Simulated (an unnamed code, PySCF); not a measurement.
# C4H9O: results and run times by method

C4H9O (SMILES C1CC[OH+]C1) has 14 atoms, and is taken here with a charge of +1 and with spin multiplicity 1.

Neighbour distances: C–O 1.47 to 1.48 Å, C–C 1.52 to 1.53 Å, O–H 0.98 Å, C–H 1.09 Å. Single points, computed with the unnamed code. Each one ran with 2 threads of an AMD EPYC (Zen 3).

| Method | Basis | Energy (hartree) | Wall time | Notes |
| --- | --- | --- | --- | --- |
| r²SCAN-D4 | def2-SVP (115 functions) | −232.45909 | 4.5 s | no search from other starts |
| HF | STO-3G (34 functions) | −228.54892 | 0.56 s |  |

No cost ratio is given, since the runs differ in settings.

Another geometry was used too. Neighbour distances: C–O 1.50 Å, C–C 1.51 to 1.53 Å, O–H 0.97 Å, C–H 1.10 Å. NMR calculation, run with PySCF 2.14.0 (with in-house routines). Settings: pcSseg-1 (130 functions); density fitting; PBE0. Result: mean C shielding 127.0 ppm, mean H shielding 27.33 ppm, HOMO–LUMO gap 9.78 eV.

The r²SCAN-D4/def2-SVP run was launched with `dft run input.yaml --threads 2 --pin off --max-ram 4350MiB --events-out events.jsonl --progress --plain --runs-dir runs`.

Times are wall-clock times, each measured once on a host shared with other jobs, which makes it rough. The times of the unnamed code are those of a development build of December 2026. Unless noted, its times include a search for a lower state from other starts. The results hold for the settings shown, and need not be converged.
